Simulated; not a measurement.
# AlSiNH2F at 2 levels of theory: results, times and hardware

AlSiNH2F (SMILES [F][Al]1[NH][SiH]1) has 6 atoms, and is taken here as neutral and with spin multiplicity 2. A run at the r²SCAN-D4/def2-SVP level (74 basis functions) needed 6.0 s, on 1 thread of an Intel Xeon at 2.5 GHz (Skylake/Cascade Lake). Every run below took under ten seconds.

Neighbour distances include: Al–Si 2.45 Å, Al–F 1.68 Å, Si–N 1.72 Å, Al–N 1.88 Å. Single points, run with an electronic-structure code. Settings: unrestricted. Each run used 1 thread of an Intel Xeon at 2.5 GHz (Skylake/Cascade Lake).

| Method | Basis | Energy (hartree) | Wall time | Notes |
| --- | --- | --- | --- | --- |
| r²SCAN-D4 | def2-SVP (74 functions) | −687.33799 | 6.0 s | no search from other starts |
| HF | STO-3G (30 functions) | −677.49881 | 1.1 s |  |

No cost ratio is given, since the runs differ in settings.

The r²SCAN-D4/def2-SVP run was launched with `dft run input.yaml --threads 1 --pin off --max-ram 2610MiB --events-out events.jsonl --progress --plain --runs-dir runs`.

Each time is the wall time of a single run on a shared host, where other jobs can slow it. The times of the program are those of a development build of December 2026. Unless noted, its times include a search for a lower state from other starts. The results hold for the settings shown, and need not be converged.
